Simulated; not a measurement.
How long does HSE06 take for Cd32Te31?

The system is a supercell of composition Cd32Te31. A run at the HSE06 level (63 atoms, 1×1×1 shifted k mesh) finished in 70 s, on one NVIDIA H100 GPU and 11 threads of an AMD EPYC 7R13 (Zen 3). Every run below took under five minutes.

Cell: 63 atoms, edges of 12.979 Å, angles of 90°, 34.70 Å³ per atom. Single points with forces, populations and analysis of states, computed with an electronic-structure code. Settings: a 1×1×1 shifted k mesh; no spin polarisation; symmetry off. Hardware for each run: one NVIDIA H100 GPU and 11 threads of an AMD EPYC 7R13 (Zen 3).

Method  Basis        Gap (eV)  Largest force (eV/Å)  Wall time
r²SCAN  PAW, 500 eV  2.09      0.108                 8.4 s
HSE06   PAW, 420 eV  2.52      0.078                 70 s

No ratio is drawn from the two times, since the runs differ in settings.

The HSE06 run was launched with:
    dft run in.yaml --threads 11 --pin off --max-ram 112100MiB --runs-dir r --events-out ev --progress --plain --backend cuda --devices 0, --max-vram 75GiB

Times are wall-clock times, each measured once on a shared host, where other jobs can slow it. Other jobs may have used the GPU too. The program was a development build of December 2026, and later builds may differ in speed. Gaps lie between the cell's highest filled and lowest empty level on the k mesh. Results belong to these settings; their convergence is not shown here.
